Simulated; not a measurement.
# How long does HSE06 take for Ge32H6?

The system is a slab of composition Ge32H6. A run at the HSE06 level (38 atoms, 4×2×1 k mesh) finished in 5.4 min, on 16 threads of an Intel Xeon 6975P-C (Granite Rapids). Every run below took under ten minutes.

Cell: 38 atoms, edges of 4.012, 8.023 and 38.456 Å, angles of 90°. Single points with fields on a grid, computed with an electronic-structure code. Settings: a 4×2×1 k mesh; no spin polarisation.

| Method | Basis | Gap (eV) | Wall time | Hardware |
| --- | --- | --- | --- | --- |
| r²SCAN | PAW, 500 eV | 0.70 | 86 s | 16 threads, Arm Neoverse N1 |
| HSE06 | PAW, 420 eV | 1.05 | 5.4 min | 16 threads, Intel Xeon 6975P-C (Granite Rapids) |

No ratio is drawn from the two times, since the runs differ in hardware and settings.

The HSE06 run was launched with `dft run input.yaml --threads 16 --pin off --max-ram 32768MiB --backend cpu --events-out ev --progress --plain --runs-dir out`.

Times are wall-clock times, each measured once on a shared host, where other jobs can slow it. The program was a development build of December 2026, and later builds may differ in speed. Gaps lie between the cell's highest filled and lowest empty level on the k mesh. Results belong to these settings; their convergence is not shown here.
